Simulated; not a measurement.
# Timings for C3H8F3NTi: PBE, CCSD(T) and more

C3H8F3NTi has 16 atoms, and is taken here as neutral and with spin multiplicity 1. A run at the CCSD(T)/def2-SVP level (169 basis functions) took 2.5 min, on 4 threads of an Arm Neoverse V2, building on an earlier run.

Neighbour distances include: Ti–F 1.74 to 1.76 Å, Ti–N 1.83 Å, Ti–C 2.77 to 2.95 Å, C–N 1.44 to 1.45 Å. Single points, run with an electronic-structure code. Settings: no search from other starts. Each one ran with 4 threads of an Arm Neoverse V2.

| Method | Basis | Energy (hartree) | Correlation energy (hartree) | HOMO–LUMO gap (eV) | Dipole (D) | Wall time | Notes |
| --- | --- | --- | --- | --- | --- | --- | --- |
| PBE-D4 | def2-TZVP (310 functions) | −1322.63706 | – | 3.05 | 3.42 | 6.0 s | started from an earlier run; also forces |
| revPBE-D4 | def2-TZVP (310 functions) | −1323.13763 | – | 3.08 | – | 5.5 s | started from an earlier run |
| r²SCAN-D4 | def2-TZVP (310 functions) | −1323.10441 | – | 3.38 | – | 11 s | started from an earlier run |
| HF | 6-31G (106 functions) | −1319.46113 | – | 12.61 | – | 1.1 s |  |
| B3LYP-D4 | 6-31G (106 functions) | −1323.02672 | – | 4.77 | – | 2.8 s |  |
| PBE0-D4 | def2-TZVP (310 functions) | −1322.65060 | – | 5.41 | – | 9.5 s | started from an earlier run |
| B2PLYP | def2-TZVP (310 functions) | −1322.84734 | – | – | – | 18 s | 12 frozen orbitals; started from an earlier run |
| MP2 | def2-TZVP (310 functions) | −1321.72499 | −1.86720 | – | – | 12 s | 12 frozen orbitals; started from an earlier run |
| RPA@PBE | def2-TZVP (310 functions) | −1322.59762 | −2.89571 | – | – | 18 s | 12 frozen orbitals; started from an earlier run |
| CCSD(T) | def2-SVP (169 functions) | −1320.74718 | −1.57737 | – | – | 2.5 min | 12 frozen orbitals; started from an earlier run |

On like hardware and at like settings, B3LYP-D4/6-31G took about 2.6 times as long as HF/6-31G. No ratio to HF/6-31G is drawn for the other higher levels, since the runs differ in settings.

The CCSD(T)/def2-SVP run was launched with `dft run in.yaml --threads 4 --pin off --events-out ev --progress --plain --max-ram 4787MiB`.

Each time is the wall time of a single run on a shared host, where other jobs can slow it. The times of the program are those of a development build of December 2026. Results belong to these settings; their convergence is not shown here.
